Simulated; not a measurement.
# What LDA and HSE06 cost for BeY15O23

The system is a supercell of composition BeY15O23. A run at the HSE06 level (39 atoms, 1×1×1 shifted k mesh) took 1.9 min, on 8 threads of an Intel Xeon Platinum 8375C (Ice Lake). Every run below took under five minutes.

Cell: 39 atoms, edges of 9.229 Å, angles of 109.5°, 15.52 Å³ per atom. Single points with forces, run with an electronic-structure code. Settings: a 1×1×1 shifted k mesh; spin-polarised; total moment held. Hardware for each run: 8 threads of an Intel Xeon Platinum 8375C (Ice Lake).

| Method | Basis | Gap (eV) | Largest force (eV/Å) | Net moment (μB) | Wall time |
| --- | --- | --- | --- | --- | --- |
| LDA | PAW (an earlier set), 420 eV | 0.82 | 0.459 | 1.00 | 13 s |
| PBEsol | PAW (an earlier set), 420 eV | 1.20 | 0.266 | 1.00 | 9.9 s |
| r²SCAN | PAW (an earlier set), 500 eV | 1.57 | 0.058 | 1.00 | 25 s |
| HSE06 | PAW (an earlier set), 420 eV | 2.02 | 0.204 | 1.00 | 1.9 min |

No ratio to LDA is drawn for r²SCAN or HSE06, because of different settings or searches for a lower state. The gap is 1.20 eV wider with HSE06 than with LDA.

The HSE06 run was launched with `dft run input.yaml --threads 8 --pin off --max-ram 18841MiB --backend cpu --events-out ev --progress --plain --runs-dir out`.

Each time is the wall time of a single run on a host shared with other jobs, which makes it rough. The times of the program are those of a development build of December 2026. With spin, its times can include a search for a lower state. Gaps lie between the cell's highest filled and lowest empty level on the k mesh. The 1×1×1 mesh is coarse, and a denser one would cost more. The results hold for the settings shown, and need not be converged.
